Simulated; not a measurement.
# How long does CCSD(T) take for C5H5F?

C5H5F (SMILES C#CC(F)C=C) has 11 atoms, and is taken here as neutral and with spin multiplicity 1. A run at the CCSD(T)/def2-SVP level (109 basis functions) finished in 8.7 s, on 2 threads of an Intel Xeon Platinum 8375C (Ice Lake). Every run below took under ten seconds.

Neighbour distances: C–F 1.37 Å, C–C 1.21 to 1.50 Å, C–H 1.07 to 1.11 Å. Single points, run with an electronic-structure code. Hardware for each run: 2 threads of an Intel Xeon Platinum 8375C (Ice Lake).
- MP2 (def2-TZVPP, 256 functions; 6 frozen orbitals): 6.0 s; energy −292.73599 hartree, correlation energy −1.03233 hartree
- CCSD(T) (def2-SVP, 109 functions; 6 frozen orbitals): 8.7 s; energy −292.26936 hartree, correlation energy −0.90565 hartree

No cost ratio is given, since the runs differ in settings.

Another geometry was used too. Neighbour distances: C–F 1.38 Å, C–C 1.20 to 1.51 Å, C–H 1.05 to 1.10 Å. Single point, computed with an electronic-structure code. Settings: def2-SVP (109 functions); no search from other starts. r²SCAN-D4 took 1.5 s on 2 threads of an Intel Xeon Platinum 8375C (Ice Lake). Result: energy −292.88422 hartree, HOMO–LUMO gap 6.11 eV.

The CCSD(T)/def2-SVP run was launched with `dft run input.yaml --threads 2 --pin off --max-ram 5220MiB --events-out events.jsonl --progress --plain --runs-dir runs`.

Each time is the wall time of a single run on a host shared with other jobs, which makes it rough. The times of the program are those of a development build of December 2026. Unless noted, its times include a search for a lower state from other starts. The results hold for the settings shown, and need not be converged.
